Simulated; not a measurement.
# GaSi2H2OCl: results and run times by method

GaSi2H2OCl has 7 atoms, and is taken here as neutral and with spin multiplicity 1. A run at the r²SCAN-D4/def2-SVP level (110 basis functions) took 1.8 s, on 2 threads of an Intel Xeon 6975P-C (Granite Rapids). Every run below took under ten seconds.

Neighbour distances include: Ga–Cl 2.43 Å, Ga–Si 2.55 to 2.63 Å, Si–Cl 2.42 Å, Si–O 1.59 to 1.71 Å. Single points, run with an electronic-structure code. Each one ran with 2 threads of an Intel Xeon 6975P-C (Granite Rapids).

| Method | Basis | Energy (hartree) | HOMO–LUMO gap (eV) | Wall time | Notes |
| --- | --- | --- | --- | --- | --- |
| r²SCAN-D4 | def2-SVP (110 functions) | −3039.74715 | 2.16 | 1.8 s | no search from other starts |
| HF | STO-3G (52 functions) | −3001.68230 | – | 0.62 s |  |

No cost ratio is given, since the runs differ in settings.

The r²SCAN-D4/def2-SVP run was launched with `dft run input.yaml --threads 2 --pin off --max-ram 4350MiB --events-out events.jsonl --progress --plain --runs-dir runs`.

Times are wall-clock times, each measured once on a host shared with other jobs, which makes it rough. The program was a development build of December 2026, and later builds may differ in speed. Unless noted, its times include a search for a lower state from other starts. Results belong to these settings; their convergence is not shown here.
